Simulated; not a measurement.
# Timings for C3H8B: HF and r²SCAN

C3H8B has 12 atoms, and is taken here as neutral and with spin multiplicity 2. A run at the r²SCAN-D4/def2-SVP level (96 basis functions) took 2.5 s, on 2 threads of an Arm Neoverse V2. Every run below took under ten seconds.

Neighbour distances: C–C 1.44 Å, B–C 1.59 to 1.70 Å, C–H 1.08 to 1.09 Å, B–H 1.18 Å. Single points, computed with an electronic-structure code. Settings: unrestricted. Hardware for each run: 2 threads of an Arm Neoverse V2.
- r²SCAN-D4 (def2-SVP, 96 functions; no search from other starts): 2.5 s; energy −143.71879 hartree
- HF (STO-3G, 28 functions): 0.12 s; energy −141.17039 hartree

No cost ratio is given, since the runs differ in settings.

The r²SCAN-D4/def2-SVP run was launched with `dft run input.yaml --threads 2 --pin off --max-ram 4350MiB --events-out events.jsonl --progress --plain --runs-dir runs`.

Times are wall-clock times, each measured once on a host shared with other jobs, which makes it rough. The times of the program are those of a development build of December 2026. Unless noted, its times include a search for a lower state from other starts. Results belong to these settings; their convergence is not shown here.
